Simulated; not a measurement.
# The cost of calculations on Al2SiO5

Al2SiO5 has 8 atoms, and is taken here with a charge of +1 and with spin multiplicity 2. A run at the CCSD(T)/def2-SVP level (124 basis functions) finished in 66 s, on 4 threads of an Arm Neoverse V1, building on an earlier run. Every run below took under five minutes.

Neighbour distances: Al–Si 2.41 Å, Si–O 1.54 to 1.70 Å, Al–O 1.62 to 1.77 Å. Single points, computed with an electronic-structure code. Settings: unrestricted; no search from other starts. Each run used 4 threads of an Arm Neoverse V1.
- PBE-D4 (def2-TZVP, 266 functions; started from an earlier run): 17 s; energy −1149.82415 hartree
- BHLYP-D4 (def2-TZVP, 266 functions; started from an earlier run): 36 s; energy −1150.42215 hartree
- PBE0-D4 (def2-TZVP, 266 functions): 48 s; energy −1149.84378 hartree
- CCSD(T) (def2-SVP, 124 functions; 20 frozen orbitals; started from an earlier run): 66 s; energy −1147.56328 hartree, correlation energy −1.09487 hartree

No ratio to PBE-D4/def2-TZVP is drawn for BHLYP-D4/def2-TZVP, PBE0-D4/def2-TZVP or CCSD(T)/def2-SVP, because of different settings or a start from an earlier run.

The CCSD(T)/def2-SVP run was launched with `dft run in.yaml --threads 4 --pin off --events-out ev --progress --plain --max-ram 4787MiB`.

Each time is the wall time of a single run on a shared host, where other jobs can slow it. The program was a development build of December 2026, and later builds may differ in speed. The results hold for the settings shown, and need not be converged.
